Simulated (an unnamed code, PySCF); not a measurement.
# How long does CCSD(T) take for B3P3H12?

B3P3H12 has 18 atoms, and is taken here as neutral and with spin multiplicity 1. A run at the CCSD(T)/def2-SVP level (156 basis functions) needed 26 s in the unnamed code, on 4 threads of an Arm Neoverse V2, building on an earlier run.

Neighbour distances: B–P 1.95 Å, P–H 1.42 Å, B–H 1.21 to 1.22 Å. Single points, computed with the unnamed code. Settings: no search from other starts.

| Method | Basis | Energy (hartree) | Correlation energy (hartree) | HOMO–LUMO gap (eV) | Wall time | Hardware | Notes |
| --- | --- | --- | --- | --- | --- | --- | --- |
| LDA | def2-TZVP (276 functions) | −1101.20232 | – | 5.33 | 2.2 s | 4 threads, Arm Neoverse V2 | started from an earlier run |
| PBE-D4 | def2-TZVP (276 functions) | −1105.32788 | – | 5.42 | 3.4 s | 4 threads, Arm Neoverse V2 | started from an earlier run |
| r²SCAN-D4 | def2-TZVP (276 functions) | −1105.80598 | – | 5.94 | 7.0 s | 4 threads, Arm Neoverse V2 | started from an earlier run |
| HF | STO-3G (54 functions) | −1090.97136 | – | 19.81 | 0.25 s | 4 threads, Arm Neoverse V1 |  |
| B3LYP-D4 | def2-TZVP (276 functions) | −1106.04347 | – | 7.03 | 6.5 s | 4 threads, Arm Neoverse V2 | started from an earlier run |
| PBE0-D4 | def2-TZVP (276 functions) | −1105.45260 | – | 7.41 | 6.5 s | 4 threads, Arm Neoverse V2 | started from an earlier run |
| ωB97M-V | def2-TZVP (276 functions) | −1105.78253 | – | 11.21 | 17 s | 4 threads, Arm Neoverse V1 | started from an earlier run |
| MP2 | def2-TZVP (276 functions) | −1104.15698 | −0.82148 | – | 6.0 s | 4 threads, Arm Neoverse V2 | 18 frozen orbitals; started from an earlier run |
| RPA@PBE | def2-TZVP (276 functions) | −1104.76945 | −1.51417 | – | 9.5 s | 4 threads, Arm Neoverse V2 | 18 frozen orbitals; started from an earlier run |
| CCSD(T) | def2-SVP (156 functions) | −1103.72040 | −0.81971 | – | 26 s | 4 threads, Arm Neoverse V2 | 18 frozen orbitals; started from an earlier run |

No ratio to PBE-D4/def2-TZVP is drawn for the higher levels, because of different hardware or settings or a start from an earlier run.

Another geometry was used too. Neighbour distances: B–P 1.94 Å, P–H 1.41 to 1.42 Å, B–H 1.21 to 1.22 Å. NMR calculations, run with PySCF 2.14.0 (with in-house routines). Settings: pcSseg-1 (183 functions); density fitting. Each run used 1 thread of an Arm Neoverse V1.

| Method | Mean H shielding (ppm) | HOMO–LUMO gap (eV) | Notes |
| --- | --- | --- | --- |
| KT2 | 28.33 | 5.53 |  |
| PBE0 | 28.55 | 7.53 | also field gradients and fields on a grid |

The CCSD(T)/def2-SVP run was launched with `dft run in.yaml --threads 4 --pin off --events-out ev --progress --plain --max-ram 4787MiB`.

Times are wall-clock times, each measured once on a host shared with other jobs, which makes it rough. The times of the unnamed code are those of a development build of December 2026. Results belong to these settings; their convergence is not shown here.
